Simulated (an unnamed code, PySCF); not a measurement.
# Timings for C3H12AlN: PBE, CCSD(T) and more

C3H12AlN has 17 atoms, and is taken here as neutral and with spin multiplicity 1. A run at the CCSD(T)/def2-SVP level (134 basis functions) finished in 92 s in PySCF, on 8 threads of an Arm Neoverse N1.

Neighbour distances: Al–N 2.08 Å, Al–C 1.98 Å, N–H 1.01 Å, C–H 1.10 Å. Single points, computed with PySCF 2.14.0. Settings: density fitting. Each one ran with 8 threads of an Arm Neoverse N1.

| Method | Basis | Energy (hartree) | Correlation energy (hartree) | HOMO–LUMO gap (eV) | Dipole (D) | Wall time | Notes |
| --- | --- | --- | --- | --- | --- | --- | --- |
| PBE-D4 | def2-TZVPP (334 functions) | −418.47606 | – | 4.57 | 4.82 | 23 s |  |
| SVWN5 | def2-TZVPP (334 functions) | −416.17517 | – | 4.60 | 4.81 | 18 s |  |
| r²SCAN-D4 | def2-TZVPP (334 functions) | −418.72429 | – | 5.57 | 4.91 | 49 s |  |
| B3LYP-D4 | def2-TZVPP (334 functions) | −418.91403 | – | 6.08 | 4.90 | 22 s |  |
| PBE0-D4 | def2-TZVPP (334 functions) | −418.53226 | – | 6.66 | 4.89 | 22 s |  |
| ωB97M-V | def2-TZVPP (334 functions) | −418.72995 | – | 10.29 | 4.91 | 92 s |  |
| B2PLYP | def2-TZVPP (334 functions) | −418.57254 | – | – | – | 23 s | 9 frozen orbitals |
| MP2 | def2-TZVPP (334 functions) | −417.95090 | −0.86595 | – | – | 6.9 s | 9 frozen orbitals |
| CCSD(T) | def2-SVP (134 functions) | −417.59557 | −0.79331 | – | – | 92 s | 9 frozen orbitals |

With matching settings and hardware, r²SCAN-D4/def2-TZVPP took about 2.1 times as long as PBE-D4/def2-TZVPP, ωB97M-V/def2-TZVPP about 4.0 times and B2PLYP/def2-TZVPP about as long. No ratio to PBE-D4/def2-TZVPP is drawn for MP2/def2-TZVPP or CCSD(T)/def2-SVP, because of different settings or possibly different loads on the hosts.

Another geometry was used too. Neighbour distances: Al–N 2.11 Å, Al–C 1.99 Å, N–H 1.03 Å, C–H 1.11 Å. Single points, run with the unnamed code. Each run used 4 threads of an Arm Neoverse N1.

| Method | Basis | Energy (hartree) | Correlation energy (hartree) | HOMO–LUMO gap (eV) | Notes |
| --- | --- | --- | --- | --- | --- |
| LDA | def2-TZVP (233 functions) | −416.15522 | – | 4.55 | no search from other starts; started from an earlier run |
| r²SCAN-D4 | def2-TZVP (233 functions) | −418.71555 | – | 5.51 | no search from other starts; started from an earlier run |
| PBE0-D4 | def2-TZVP (233 functions) | −418.52425 | – | 6.63 | no search from other starts; started from an earlier run |
| B2GP-PLYP | 6-31++G** (166 functions) | −418.35835 | – | – | 9 frozen orbitals; also forces |
| MP2 | def2-TZVP (233 functions) | −417.90905 | −0.83409 | – | 9 frozen orbitals; no search from other starts; started from an earlier run |
| CCSD(T) | def2-SVP (134 functions) | −417.59627 | −0.79611 | – | 9 frozen orbitals; no search from other starts; started from an earlier run |

No ratio to LDA/def2-TZVP is drawn for the higher levels, because of different settings or a start from an earlier run.

The CCSD(T)/def2-SVP (PySCF) run was launched with `python input.py`.

Each time is the wall time of a single run on a shared host, where other jobs can slow it. Results belong to these settings; their convergence is not shown here.
